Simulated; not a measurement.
AlNO2 at 2 levels of theory: results, times and hardware

AlNO2 (SMILES O=[N][Al+][O-]) has 4 atoms, and is taken here as neutral and with spin multiplicity 1. A run at the r²SCAN-D4/def2-SVP level (60 basis functions) finished in 4.5 s, on 1 thread of an AMD EPYC (Zen 3). Every run below took under ten seconds.

Neighbour distances: Al–O 1.57 Å, Al–N 1.83 Å, N–O 1.21 Å. Single points, run with an electronic-structure code. Each one ran with 1 thread of an AMD EPYC (Zen 3).

Method     Basis                    Energy (hartree)  Wall time  Notes
r²SCAN-D4  def2-SVP (60 functions)  −447.13508        4.5 s      no search from other starts
HF         STO-3G (24 functions)    −440.27096        0.85 s

No ratio is drawn from the two times, since the runs differ in settings.

The r²SCAN-D4/def2-SVP run was launched with:
    dft run input.yaml --threads 1 --pin off --max-ram 2610MiB --events-out events.jsonl --progress --plain --runs-dir runs

Times are wall-clock times, each measured once on a shared host, where other jobs can slow it. The program was a development build of December 2026, and later builds may differ in speed. Unless noted, its times include a search for a lower state from other starts. The results hold for the settings shown, and need not be converged.
